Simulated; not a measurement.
# What HF and r²SCAN cost for C4H10B2

C4H10B2 (SMILES BC(C)BC=C) has 16 atoms, and is taken here as neutral and with spin multiplicity 1. A run at the r²SCAN-D4/def2-SVP level (134 basis functions) finished in 1.3 s, on 4 threads of an Arm Neoverse V2. Every run below took under ten seconds.

Neighbour distances: C–C 1.33 to 1.53 Å, B–C 1.55 to 1.58 Å, C–H 1.08 to 1.10 Å, B–H 1.17 Å. Single points, run with an electronic-structure code. Each one ran with 4 threads of an Arm Neoverse V2.

| Method | Basis | Energy (hartree) | Wall time | Notes |
| --- | --- | --- | --- | --- |
| r²SCAN-D4 | def2-SVP (134 functions) | −207.79263 | 1.3 s | no search from other starts |
| HF | STO-3G (40 functions) | −204.14202 | 0.12 s |  |

No cost ratio is given, since the runs differ in settings.

The r²SCAN-D4/def2-SVP run was launched with `dft run input.yaml --threads 4 --pin off --max-ram 7830MiB --events-out events.jsonl --progress --plain --runs-dir runs`.

Times are wall-clock times, each measured once on a shared host, where other jobs can slow it. The program was a development build of December 2026, and later builds may differ in speed. Unless noted, its times include a search for a lower state from other starts. Results belong to these settings; their convergence is not shown here.
